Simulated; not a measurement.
# How long does B2PLYP take for Cu3O3?

Cu3O3 has 6 atoms, and is taken here with a charge of −1 and with spin multiplicity 1. A run at the B2PLYP/def2-TZVPD level (264 basis functions) needed 19 s, on 4 threads of an Intel Xeon 6975P-C (Granite Rapids), building on an earlier run. Every run below took under a minute.

Neighbour distances: Cu–Cu 2.47 to 2.63 Å, Cu–O 1.80 to 1.87 Å. Single points, computed with an electronic-structure code. Settings: def2-TZVPD (264 functions); no search from other starts. Hardware for each run: 4 threads of an Intel Xeon 6975P-C (Granite Rapids).

| Method | Energy (hartree) | HOMO–LUMO gap (eV) | Wall time | Notes |
| --- | --- | --- | --- | --- |
| PBE-D4 | −5146.52114 | – | 3.9 s | started from an earlier run |
| PBE0-D4 | −5146.41175 | 1.74 | 11 s |  |
| B2PLYP | −5146.41014 | – | 19 s | 30 frozen orbitals; started from an earlier run |

No ratio to PBE-D4 is drawn for PBE0-D4 or B2PLYP, because of different settings or a start from an earlier run.

The B2PLYP run was launched with `dft run in.yaml --threads 4 --pin off --events-out ev --progress --plain --max-ram 4787MiB`.

Times are wall-clock times, each measured once on a shared host, where other jobs can slow it. The program was a development build of December 2026, and later builds may differ in speed. Results belong to these settings; their convergence is not shown here.
